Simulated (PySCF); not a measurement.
What ωB97X-D and PBE0 cost for C5H6B3NO3

C5H6B3NO3 (SMILES B1OBOB(c2ccncc2)O1) has 18 atoms, and is taken here as neutral and with spin multiplicity 1. An NMR calculation at the PBE0/pcSseg-1 level (234 basis functions) took 48 s in PySCF, on 1 thread of an Arm Neoverse V1. Every run below took under ten minutes.

Neighbour distances include: B–O 1.37 to 1.38 Å, C–N 1.33 Å, C–C 1.39 to 1.40 Å, B–C 1.56 Å. NMR calculations, computed with PySCF 2.14.0 (with in-house routines). Settings: density fitting. Each run used 1 thread of an Arm Neoverse V1.

Method   Basis                     Mean C shielding (ppm)  Mean H shielding (ppm)  HOMO–LUMO gap (eV)  Wall time  Notes
PBE0     pcSseg-1 (234 functions)  39.4                    23.91                   5.76                48 s       continuum solvent, chloroform
ωB97X-D  pcSseg-2 (516 functions)  33.8                    24.01                   9.28                5.3 min

No ratio is drawn from the two times, since the runs differ in settings.

Each time is the wall time of a single run on a shared host, where other jobs can slow it. The results hold for the settings shown, and need not be converged.
